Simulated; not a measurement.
# CH3AlB at 6 levels of theory: results, times and hardware

CH3AlB has 6 atoms, and is taken here as neutral and with spin multiplicity 2. A run at the CCSD(T)/def2-TZVPP level (146 basis functions) finished in 32 s, on 2 threads of an Arm Neoverse V2. Every run below took under a minute.

Neighbour distances: Al–B 2.07 Å, B–C 1.36 Å, Al–H 1.59 Å, C–H 1.07 Å. Single points, run with an electronic-structure code. Settings: def2-TZVPP (146 functions); unrestricted. Hardware for each run: 2 threads of an Arm Neoverse V2.
- PBE-D4: 3.9 s; energy −306.83149 hartree
- r²SCAN-D4: 13 s; energy −306.99820 hartree
- B3LYP-D4: 7.0 s; energy −307.10797 hartree
- PBE0-D4: 7.0 s; energy −306.86514 hartree
- ωB97M-V: 19 s; energy −307.01437 hartree
- CCSD(T) (7 frozen orbitals): 32 s; energy −306.46951 hartree, correlation energy −0.34595 hartree

No ratio to PBE-D4 is drawn for the higher levels, because of different settings or searches for a lower state. ⟨S²⟩ of the unrestricted determinant reaches 0.90, against 0.75 for a pure spin state.

The CCSD(T) run was launched with `dft run in.yaml --threads 2 --pin off --events-out ev --progress --plain --max-ram 4352MiB`.

Times are wall-clock times, each measured once on a host shared with other jobs, which makes it rough. The program was a development build of December 2026, and later builds may differ in speed. Unless noted, its times include a search for a lower state from other starts. Results belong to these settings; their convergence is not shown here.
